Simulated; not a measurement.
# AlSi2H2OCl at 2 levels of theory: results, times and hardware

AlSi2H2OCl has 7 atoms, and is taken here as neutral and with spin multiplicity 1. A run at the r²SCAN-D4/def2-SVP level (96 basis functions) finished in 6.9 s, on 1 thread of an AMD EPYC (Zen 3). Every run below took under ten seconds.

Neighbour distances include: Al–Cl 2.05 Å, Si–Si 2.73 Å, Al–Si 2.48 to 2.50 Å, Si–O 1.64 to 1.67 Å. Single points, computed with an electronic-structure code. Each run used 1 thread of an AMD EPYC (Zen 3).

| Method | Basis | Energy (hartree) | HOMO–LUMO gap (eV) | Wall time | Notes |
| --- | --- | --- | --- | --- | --- |
| r²SCAN-D4 | def2-SVP (96 functions) | −1357.47442 | 1.75 | 6.9 s | no search from other starts |
| HF | STO-3G (43 functions) | −1339.84197 | – | 1.1 s |  |

No cost ratio is given, since the runs differ in settings.

The r²SCAN-D4/def2-SVP run was launched with `dft run input.yaml --threads 1 --pin off --max-ram 2610MiB --events-out events.jsonl --progress --plain --runs-dir runs`.

Times are wall-clock times, each measured once on a shared host, where other jobs can slow it. The program was a development build of December 2026, and later builds may differ in speed. Unless noted, its times include a search for a lower state from other starts. Results belong to these settings; their convergence is not shown here.
